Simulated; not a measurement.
GaAlPH5 at 2 levels of theory: results, times and hardware

GaAlPH5 has 8 atoms, and is taken here as neutral and with spin multiplicity 1. A run at the r²SCAN-D4/def2-SVP level (93 basis functions) finished in 1.0 s, on 2 threads of an Intel Xeon 6975P-C (Granite Rapids). Every run below took under ten seconds.

Neighbour distances: Ga–P 2.43 Å, Al–P 2.27 Å, P–H 1.42 Å, Al–H 1.56 Å. No bond of normal length joins GaAlPH3, H and H, which come within 0.81 Å. Single points, run with an electronic-structure code. Each one ran with 2 threads of an Intel Xeon 6975P-C (Granite Rapids).

Method     Basis                    Energy (hartree)  HOMO–LUMO gap (eV)  Wall time  Notes
r²SCAN-D4  def2-SVP (93 functions)  −2511.09224       2.46                1.0 s      no search from other starts
HF         STO-3G (41 functions)    −2479.54484       –                   0.79 s

No cost ratio is given, since the runs differ in settings.

The r²SCAN-D4/def2-SVP run was launched with:
    dft run input.yaml --threads 2 --pin off --max-ram 4350MiB --events-out events.jsonl --progress --plain --runs-dir runs

Times are wall-clock times, each measured once on a host shared with other jobs, which makes it rough. The program was a development build of December 2026, and later builds may differ in speed. Unless noted, its times include a search for a lower state from other starts. Results belong to these settings; their convergence is not shown here.
